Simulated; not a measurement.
# How long does HSE06 take for C10H12CoF6O6?

C10H12CoF6O6 has 35 atoms, and is taken here with a charge of −1 and with spin multiplicity 3, which need not be its ground state. A run at the HSE06-D4/def2-TZVP level (799 basis functions) took 24 s, on one NVIDIA H100 GPU and 2 threads of an AMD EPYC 7R13 (Zen 3), building on an earlier run.

Neighbour distances include: Co–O 2.01 to 2.19 Å, C–F 1.34 to 1.36 Å, C–O 1.28 Å, C–C 1.40 to 1.54 Å. Single points, computed with an electronic-structure code. Settings: def2-TZVP (799 functions); unrestricted; no search from other starts; density fitting. Hardware for each run: one NVIDIA H100 GPU and 2 threads of an AMD EPYC 7R13 (Zen 3).
- BLYP-D4 (started from an earlier run): 14 s; energy −2822.18323 hartree
- PBE-D4 (started from an earlier run): 10 s; energy −2820.58629 hartree
- r²SCAN-D4 (started from an earlier run): 18 s; energy −2821.62755 hartree
- HSE06-D4 (started from an earlier run): 24 s; energy −2820.49698 hartree
- PBE0-D4: 16 s; energy −2820.56843 hartree
- r²SCANh-D4 (started from an earlier run): 25 s; energy −2821.51426 hartree

No ratio to PBE-D4 is drawn for the higher levels, because of different settings or a start from an earlier run. The highest filled level lies above zero in at least one run, where the extra charge is then held only by the finite basis. ⟨S²⟩ of the unrestricted determinant reaches 2.77, against 2.00 for a pure spin state.

The HSE06-D4 run was launched with `dft run in.yaml --threads 2 --pin off --events-out ev --progress --plain --max-ram 22528MiB --backend cuda --devices 0, --max-vram 18GiB`.

Each time is the wall time of a single run on a shared host, where other jobs can slow it. Other jobs may have used the GPU too. The program was a development build of December 2026, and later builds may differ in speed. Results belong to these settings; their convergence is not shown here.
